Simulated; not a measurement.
# What PBE and HSE06 cost for Al16NO23

The system is a supercell of composition Al16NO23. A run at the HSE06 level (40 atoms, 1×1×1 shifted k mesh) needed 56 s, on 8 threads of an Arm Neoverse V1, building on an earlier run.

Cell: 40 atoms, edges of 5.181, 10.361 and 10.361 Å, angles of 55.3°, 8.76 Å³ per atom. Single points with forces, run with an electronic-structure code. Settings: a 1×1×1 shifted k mesh; spin-polarised; total moment held. Each one ran with 8 threads of an Arm Neoverse V1.

| Method | Basis | Gap (eV) | Largest force (eV/Å) | Net moment (μB) | Wall time | Notes |
| --- | --- | --- | --- | --- | --- | --- |
| LDA | PAW (an earlier set), 420 eV | 0.86 | 0.120 | 1.00 | 4.6 s |  |
| PBE | PAW (an earlier set), 550 eV | 1.21 | 0.007 | 1.00 | 6.4 s |  |
| r²SCAN | PAW (an earlier set), 500 eV | 2.03 | 0.198 | 1.00 | 9.5 s |  |
| HSE06 | PAW (an earlier set), 420 eV | 3.25 | 0.293 | 1.00 | 56 s | started from an earlier run; also populations, field gradients and analysis of states |

No ratio to PBE is drawn for r²SCAN or HSE06, since the runs differ in settings. The gap is 2.39 eV wider with HSE06 than with LDA.

The HSE06 run was launched with `dft run input.yaml --threads 8 --pin off --max-ram 19783MiB --backend cpu --events-out ev --progress --plain --runs-dir out`.

Each time is the wall time of a single run on a host shared with other jobs, which makes it rough. The times of the program are those of a development build of December 2026. With spin, its times can include a search for a lower state. Gaps lie between the cell's highest filled and lowest empty level on the k mesh. The 1×1×1 mesh is coarse, and a denser one would cost more. Results belong to these settings; their convergence is not shown here.
